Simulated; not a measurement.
# Timings for C5H5Cl: HF and r²SCAN

C5H5Cl (SMILES C#CC(C)=CCl) has 11 atoms, and is taken here as neutral and with spin multiplicity 1. A run at the r²SCAN-D4/def2-SVP level (113 basis functions) finished in 1.8 s, on 2 threads of an Intel Xeon at 2.7 GHz. Every run below took under ten seconds.

Neighbour distances: C–Cl 1.72 Å, C–C 1.20 to 1.50 Å, C–H 1.05 to 1.09 Å. Single points, run with an electronic-structure code. Hardware for each run: 2 threads of an Intel Xeon at 2.7 GHz.

| Method | Basis | Energy (hartree) | Wall time | Notes |
| --- | --- | --- | --- | --- |
| r²SCAN-D4 | def2-SVP (113 functions) | −653.21476 | 1.8 s | no search from other starts |
| HF | STO-3G (39 functions) | −644.38793 | 0.27 s |  |

No cost ratio is given, since the runs differ in settings.

The r²SCAN-D4/def2-SVP run was launched with `dft run input.yaml --threads 2 --pin off --max-ram 4350MiB --events-out events.jsonl --progress --plain --runs-dir runs`.

Each time is the wall time of a single run on a shared host, where other jobs can slow it. The program was a development build of December 2026, and later builds may differ in speed. Unless noted, its times include a search for a lower state from other starts. The results hold for the settings shown, and need not be converged.
